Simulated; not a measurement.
# TiNi: results and run times by method

The system is a periodic cell of composition TiNi. A relaxation of cell and atoms at the r²SCAN level (4 atoms, 14×10×10 k mesh) took 4.5 min, on 2 threads of an Intel Xeon at 2.7 GHz. Every run below took under five minutes.

Starting cell: 4 atoms, edges of 2.932, 4.015 and 4.930 Å, angles of 90°, 107.4° and 90°, 13.84 Å³ per atom. Relaxations of cell and atoms, run with an electronic-structure code. Settings: a 14×10×10 k mesh; no spin polarisation. Each run used 2 threads of an Intel Xeon at 2.7 GHz.
- PBE-D3(BJ) (plane waves to 420 eV with PAW): 2.0 min; relaxed volume 13.26 Å³/atom, no gap
- PBEsol (plane waves to 420 eV with PAW): 2.3 min; relaxed volume 13.28 Å³/atom, no gap
- r²SCAN (plane waves to 500 eV with PAW): 4.5 min; relaxed volume 13.52 Å³/atom, no gap

No ratio to PBE-D3(BJ) is drawn for r²SCAN, since the runs differ in settings.

The r²SCAN run was launched with `dft run input.yaml --threads 2 --pin off --max-ram 5120MiB --backend cpu --events-out ev --progress --plain --runs-dir out`.

Times are wall-clock times, each measured once on a host shared with other jobs, which makes it rough. The program was a development build of December 2026, and later builds may differ in speed. The results hold for the settings shown, and need not be converged.
